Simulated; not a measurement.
Timings for C3H5IS: LDA, CCSD(T) and more

C3H5IS (SMILES CC(=S)CI) has 10 atoms, and is taken here as neutral and with spin multiplicity 1. A run at the CCSD(T)/def2-TZVPP level (255 basis functions) finished in 5.4 min, on 4 threads of an AMD EPYC 7R43 (Zen 3). Every run below took under ten minutes.

Neighbour distances: C–I 2.16 Å, C–S 1.62 Å, C–C 1.49 Å, C–H 1.08 to 1.10 Å. Single points, run with an electronic-structure code. Settings: core potential. Each run used 4 threads of an AMD EPYC 7R43 (Zen 3).

Method     Basis                       Energy (hartree)  Correlation energy (hartree)  HOMO–LUMO gap (eV)  Dipole (D)  Wall time  Notes
LDA        def2-TZVPP (255 functions)  −810.38516        –                             1.83                –           1.9 s
BLYP-D4    def2-TZVPP (255 functions)  −813.17566        –                             1.90                –           3.0 s
B97M-V     def2-TZVPP (255 functions)  −813.15772        –                             2.38                –           10 s
r²SCAN-D4  def2-TZVPP (255 functions)  −813.28810        –                             2.20                2.29        6.0 s      also forces
HSE06-D4   def2-TZVPP (255 functions)  −812.99085        –                             3.19                –           4.6 s
PBE0-D4    def2-TZVPP (255 functions)  −813.00718        –                             3.97                –           4.2 s
ωB97X-V    def2-TZVPP (255 functions)  −813.16083        –                             8.44                –           9.0 s
PBE-QIDH   def2-TZVPP (255 functions)  −812.74267        –                             –                   –           9.5 s      12 frozen orbitals
MP2        def2-QZVPP (473 functions)  −812.15236        −1.39428                      –                   –           34 s       12 frozen orbitals
RPA@PBE    def2-TZVPP (255 functions)  −812.42091        −1.73496                      –                   –           9.5 s      12 frozen orbitals
CCSD(T)    def2-TZVPP (255 functions)  −811.96847        −1.22812                      –                   –           5.4 min    12 frozen orbitals

With matching settings and hardware, PBE-QIDH/def2-TZVPP took about 5.0 times as long as LDA/def2-TZVPP, RPA@PBE/def2-TZVPP about 5.0 times and CCSD(T)/def2-TZVPP about 170 times. No ratio to LDA/def2-TZVPP is drawn for r²SCAN-D4/def2-TZVPP or MP2/def2-QZVPP, since the runs differ in settings.

Each time is the wall time of a single run on a shared host, where other jobs can slow it. The program was a development build of December 2026, and later builds may differ in speed. Unless noted, its times include a search for a lower state from other starts. The results hold for the settings shown, and need not be converged.
